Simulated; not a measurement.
# Zr3CuO4 at 2 levels of theory: results, times and hardware

The system is a crystal of composition Zr3CuO4. A run at the r²SCAN level (8 atoms, 8×8×4 k mesh) finished in 2.0 min, on 1 thread of an Intel Xeon 6975P-C (Granite Rapids).

Cell: 8 atoms, space group P4mm, edges of 3.645, 3.645 and 8.033 Å, angles of 90°, 13.34 Å³ per atom. Single points with forces and stress, computed with an electronic-structure code. Settings: no spin polarisation. Each run used 1 thread of an Intel Xeon 6975P-C (Granite Rapids).

| Method | Basis | k mesh | Gap (eV) | Pressure (GPa) | Largest force (eV/Å) | Wall time | Notes |
| --- | --- | --- | --- | --- | --- | --- | --- |
| PBE | PAW, 420 eV | 6×6×4 | none | 0.0 | 0.179 | 8.0 s |  |
| r²SCAN | PAW, 500 eV | 8×8×4 | none | −2.7 | 0.187 | 2.0 min | also bands on a path, DOS, Bader charges and populations |

No ratio is drawn from the two times, since the runs differ in settings.

The r²SCAN run was launched with `dft run input.yaml --threads 1 --pin off --max-ram 2560MiB --backend cpu --events-out ev --progress --plain --runs-dir out`.

Each time is the wall time of a single run on a host shared with other jobs, which makes it rough. The program was a development build of December 2026, and later builds may differ in speed. Results belong to these settings; their convergence is not shown here.
